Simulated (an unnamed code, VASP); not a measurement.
# Cs3Bi at 8 levels of theory: results, times and hardware

The system is a crystal of composition Cs3Bi. A run at the G₀W₀@PBE level (4 atoms, 4×4×4 k mesh) finished in 4.0 min in the unnamed code, on 2 threads of an Intel Xeon 6975P-C (Granite Rapids).

Cell: 4 atoms, space group Fm-3m, edges of 6.619 Å, angles of 60°, 51.26 Å³ per atom. Single points, computed with the unnamed code. Settings: no spin polarisation.

| Method | Basis | k mesh | Gap (eV) | Pressure (GPa) | Wall time | Hardware | Notes |
| --- | --- | --- | --- | --- | --- | --- | --- |
| PBE | PAW, 420 eV | 6×6×6 | 0.33 | 0.4 | 3.5 s | 2 threads, Intel Xeon 6975P-C (Granite Rapids) | also forces, stress and bands on a path |
| r²SCAN | PAW, 500 eV | 4×4×4 | 0.81 | 0.0 | 4.5 s | 2 threads, Arm Neoverse V1 | also forces and stress |
| HSE06 | PAW, 420 eV | 4×4×4 | 0.80 | 0.2 | 1.9 min | 2 threads, Intel Xeon 6975P-C (Granite Rapids) | also forces, stress and bands on a path |
| PBE0 | PAW, 420 eV | 4×4×4 | 1.36 | 0.1 | 1.9 min | 2 threads, Intel Xeon 6975P-C (Granite Rapids) | also forces, stress, bands on a path and fields on a grid |
| G₀W₀@HSE06 | PAW, 420 eV | 2×2×2 | 1.04 | – | 13 min | 2 threads, Arm Neoverse V1 | 771 empty bands; screening to 140 eV; contour deformation |
| G₀W₀@PBE | PAW, 420 eV | 4×4×4 | 0.91 | – | 4.0 min | 2 threads, Intel Xeon 6975P-C (Granite Rapids) | 612 empty bands; screening to 120 eV; contour deformation |
| G₀W₀@r²SCAN | PAW, 500 eV | 2×2×2 | 0.96 | – | 2.6 min | 2 threads, Arm Neoverse V1 | 771 empty bands; screening to 140 eV; contour deformation |

No ratio to PBE is drawn for the higher levels, since the runs differ in hardware or settings. The 1.04 eV of G₀W₀@HSE06 is a quasiparticle gap; its starting point has 0.79 eV.

Another cell: 4 atoms, space group Fm-3m, edges of 6.619 Å, angles of 60°, 51.27 Å³ per atom. Single points, computed with VASP 6.6.1. Settings: no spin polarisation.

| Method | Basis | k mesh | Gap (eV) | Pressure (GPa) | Hardware | Notes |
| --- | --- | --- | --- | --- | --- | --- |
| PBE | PAW (Bi_d, Cs_sv), 500 eV | 4×4×4 | 0.32 | 0.5 | 1 MPI rank, Intel Xeon Platinum 8559C (Emerald Rapids) | also fields on a grid |
| r²SCAN | PAW (Bi_d, Cs_sv), 550 eV | 4×4×4 | 0.80 | 0.1 | 1 MPI rank, Intel Xeon Platinum 8559C (Emerald Rapids) |  |
| PBE0 | PAW (Bi_d, Cs_sv), 400 eV | 4×4×4 | 1.37 | 0.1 | 4 MPI ranks, Intel Xeon Platinum 8375C (Ice Lake) |  |
| G₀W₀@r²SCAN | PAW (Bi_d_GW, Cs_sv_GW), 500 eV | 2×2×2 | 1.04 | – | 1 MPI rank, Intel Xeon Platinum 8259CL (Cascade Lake) | 793 bands; screening to 140 eV; PRECFOCK = Fast |

The 1.04 eV of G₀W₀@r²SCAN is a quasiparticle gap; its starting point has 0.74 eV.

Starting cell: 4 atoms, space group Fm-3m, edges of 6.619 Å, angles of 60°, 51.26 Å³ per atom. Relaxation of cell and atoms, run with the unnamed code. Settings: plane waves to 420 eV with PAW; a 4×4×4 k mesh; no spin polarisation. HSE06 took 2.5 min on 2 threads of an Intel Xeon 6975P-C (Granite Rapids). Result: relaxed volume 52.17 Å³/atom, gap 0.75 eV.

Starting cell: 4 atoms, space group Fm-3m, edges of 6.719 Å, angles of 60°, 53.63 Å³ per atom. Relaxations of cell and atoms, run with the unnamed code. Settings: a 4×4×4 k mesh; no spin polarisation. Each one ran with 2 threads of an Arm Neoverse V2.

| Method | Basis | Relaxed volume (Å³/atom) | Gap (eV) | Wall time | Notes |
| --- | --- | --- | --- | --- | --- |
| LDA | PAW, 420 eV | 44.81 | 0.52 | 6.5 s |  |
| r²SCAN | PAW, 500 eV | 51.27 | 0.81 | 15 s | also fields on a grid |

No cost ratio is given, since the runs differ in settings.

The G₀W₀@PBE run was launched with `dft run input.yaml --threads 2 --pin off --max-ram 2211MiB --backend cpu --events-out ev --progress --plain --runs-dir out`.

Times are wall-clock times, each measured once on a shared host, where other jobs can slow it. The unnamed code was a development build of December 2026, and later builds may differ in speed. Gaps are read on the k mesh, which can miss the band edges. The results hold for the settings shown, and need not be converged.
